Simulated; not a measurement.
# How long does CCSD(T) take for SnSiNH7?

SnSiNH7 has 10 atoms, and is taken here as neutral and with spin multiplicity 1. A run at the CCSD(T)/def2-TZVPP level (221 basis functions) needed 2.1 min, on 4 threads of an Intel Xeon at 2.5 GHz. Every run below took under five minutes.

Neighbour distances include: Sn–Si 2.65 Å, Sn–N 2.40 Å, Sn–H 1.78 Å, Si–H 1.49 to 1.50 Å. The geometry need not be a minimum. Single points, computed with an electronic-structure code. Settings: core potential. Each one ran with 4 threads of an Intel Xeon at 2.5 GHz.

| Method | Basis | Energy (hartree) | Correlation energy (hartree) | HOMO–LUMO gap (eV) | Wall time | Notes |
| --- | --- | --- | --- | --- | --- | --- |
| LDA | def2-TZVPP (221 functions) | −560.78074 | – | – | 3.0 s |  |
| PBE-D4 | def2-TZVPP (221 functions) | −562.56542 | – | – | 3.9 s |  |
| B97M-V | def2-TZVPP (221 functions) | −562.70602 | – | – | 12 s |  |
| r²SCAN-D4 | def2-TZVPP (221 functions) | −562.80994 | – | – | 7.0 s |  |
| B3LYP-D4 | def2-TZVPP (221 functions) | −562.90836 | – | – | 5.5 s |  |
| PBE0-D4 | def2-TZVPP (221 functions) | −562.60954 | – | 4.46 | 5.5 s |  |
| ωB97M-V | def2-TZVPP (221 functions) | −562.67535 | – | – | 14 s |  |
| PBE-QIDH | def2-TZVPP (221 functions) | −562.31130 | – | – | 11 s | 10 frozen orbitals |
| MP2 | def2-QZVPP (419 functions) | −561.77991 | −0.92691 | – | 44 s | 10 frozen orbitals |
| RPA@PBE | def2-TZVPP (221 functions) | −561.91308 | −1.12075 | – | 10 s | 10 frozen orbitals |
| CCSD(T) | def2-TZVPP (221 functions) | −561.58657 | −0.74686 | – | 2.1 min | 10 frozen orbitals |

With matching settings and hardware, PBE-QIDH/def2-TZVPP took about 2.7 times as long as PBE-D4/def2-TZVPP, RPA@PBE/def2-TZVPP about 2.6 times and CCSD(T)/def2-TZVPP about 33 times. No ratio to PBE-D4/def2-TZVPP is drawn for MP2/def2-QZVPP, since the runs differ in settings.

The CCSD(T)/def2-TZVPP run was launched with `dft run in.yaml --threads 4 --pin off --events-out ev --progress --plain --max-ram 9574MiB`.

Each time is the wall time of a single run on a shared host, where other jobs can slow it. The times of the program are those of a development build of December 2026. Unless noted, its times include a search for a lower state from other starts. Results belong to these settings; their convergence is not shown here.
